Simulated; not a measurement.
CuGa47N47: results and run times by method

The system is a supercell of composition CuGa47N47 with a charge of +1 per cell. A run at the HSE06 level (95 atoms, 1×1×1 shifted k mesh) took 1.7 min, on one NVIDIA H100 GPU and 4 threads of an AMD EPYC 7R13 (Zen 3), building on an earlier run.

Cell: 95 atoms, edges of 11.150, 11.150 and 10.487 Å, angles of 90°, 90° and 120°, 11.88 Å³ per atom. Single points with forces, run with an electronic-structure code. Settings: spin-polarised; total moment held. Each run used one NVIDIA H100 GPU and 4 threads of an AMD EPYC 7R13 (Zen 3).

Method  Basis                         k mesh         Gap (eV)  Largest force (eV/Å)  Net moment (μB)  Wall time  Notes
PBE     PAW (an earlier set), 420 eV  2×2×2 shifted  0.21      0.042                 2.00             30 s       started from an earlier run; also populations, field gradients and analysis of states
r²SCAN  PAW (an earlier set), 500 eV  1×1×1 shifted  0.65      0.288                 2.00             6.0 s
HSE06   PAW (an earlier set), 420 eV  1×1×1 shifted  1.36      0.535                 2.00             1.7 min    started from an earlier run; also populations, field gradients and analysis of states

No ratio to PBE is drawn for r²SCAN or HSE06, since the runs differ in settings.

Each time is the wall time of a single run on a shared host, where other jobs can slow it. Other jobs may have used the GPU too. The program was a development build of December 2026, and later builds may differ in speed. With spin, its times can include a search for a lower state. Gaps lie between the cell's highest filled and lowest empty level on the k mesh. Results belong to these settings; their convergence is not shown here.
